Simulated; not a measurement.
The cost of calculations on CH3OSe

CH3OSe has 6 atoms, and is taken here with a charge of −1 and with spin multiplicity 1. A run at the CCSD(T)/def2-TZVPPD level (185 basis functions) needed 93 s, on 2 threads of an Arm Neoverse V1. Every run below took under five minutes.

Neighbour distances: C–O 1.21 Å, Se–H 1.47 Å, C–H 1.10 Å. No bond of normal length joins CH2O and HSe, which come within 2.88 Å. Single points, run with an electronic-structure code. Settings: def2-TZVPPD (185 functions). Hardware for each run: 2 threads of an Arm Neoverse V1.

Method     Energy (hartree)  Correlation energy (hartree)  HOMO–LUMO gap (eV)  Wall time  Notes
PBE-D4     −2516.28221       –                             –                   2.3 s
r²SCAN-D4  −2516.69519       –                             –                   4.9 s
B3LYP-D4   −2516.81886       –                             –                   3.7 s
PBE0-D4    −2516.35419       –                             4.32                3.2 s
ωB97M-V    −2516.58551       –                             –                   12 s
CCSD(T)    −2515.11854       −0.73928                      –                   93 s       11 frozen orbitals

On like hardware and at like settings, r²SCAN-D4 took about 2.1 times as long as PBE-D4, ωB97M-V about 5.0 times and CCSD(T) about 40 times.

The CCSD(T) run was launched with:
    dft run in.yaml --threads 2 --pin off --events-out ev --progress --plain --max-ram 4352MiB

Each time is the wall time of a single run on a host shared with other jobs, which makes it rough. The program was a development build of December 2026, and later builds may differ in speed. Unless noted, its times include a search for a lower state from other starts. The results hold for the settings shown, and need not be converged.
